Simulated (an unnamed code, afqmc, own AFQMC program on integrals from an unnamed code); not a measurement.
VH2O2Cl: results and run times by method

VH2O2Cl has 6 atoms, and is taken here as neutral and with spin multiplicity 1. A run at the CCSD(T)/def2-QZVPP level (337 basis functions) finished in 27 s in the unnamed code, on one NVIDIA H100 GPU and 1 thread of an AMD EPYC 7R13 (Zen 3).

Neighbour distances: V–Cl 2.16 Å, V–O 1.71 to 1.72 Å, O–H 0.96 Å. Single points, run with the unnamed code. Hardware for each run: one NVIDIA H100 GPU and 1 thread of an AMD EPYC 7R13 (Zen 3).

Method    Basis                       Energy (hartree)  Correlation energy (hartree)  Wall time  Notes
PBE       def2-TZVP (156 functions)   −1555.50110       –                             11 s       unrestricted
r²SCAN    def2-TZVP (156 functions)   −1555.93747       –                             12 s       unrestricted
HF        def2-SVP (87 functions)     −1552.99606       –                             12 s       unrestricted
B3LYP     def2-TZVP (156 functions)   −1556.09542       –                             11 s       unrestricted
PBE0      def2-TZVP (156 functions)   −1555.53397       –                             13 s       unrestricted
ωB97M-V   def2-TZVP (156 functions)   −1555.91852       –                             23 s       unrestricted
B2PLYP    def2-TZVP (156 functions)   −1555.56224       –                             20 s       16 frozen orbitals; unrestricted
CCSD(T)   def2-TZVPP (196 functions)  −1554.34665       −0.89518                      8.0 s      16 frozen orbitals
CCSD(T)   def2-QZVPP (337 functions)  −1554.44991       −0.96080                      27 s       16 frozen orbitals
CCSDT(Q)  def2-SVP (87 functions)     −1553.65343       −0.68827                      31 s       16 frozen orbitals

No ratio to PBE/def2-TZVP is drawn for the higher levels, because of different settings or searches for a lower state. ⟨S²⟩ of the unrestricted determinant reaches 1.01, against 0.00 for a pure spin state.

The geometry is the same as above. Single point, computed with afqmc (an in-house AFQMC program). Settings: def2-SVP (87 functions); 26 correlated electrons; integrals made beforehand; AFQMC/CISD (phaseless, with the CISD trial state; statistical error 0.29 millihartree). Result: energy −1553.65266 hartree.

The CCSD(T)/def2-QZVPP run was launched with:
    dft run in.yaml --threads 1 --pin off --events-out ev --progress --plain --max-ram 16896MiB --backend cuda --devices 0, --max-vram 18GiB

Each time is the wall time of a single run on a shared host, where other jobs can slow it. Other jobs may have used the GPU too. The unnamed code was a development build of December 2026, and later builds may differ in speed. Unless noted, its times include a search for a lower state from other starts. Results belong to these settings; their convergence is not shown here.
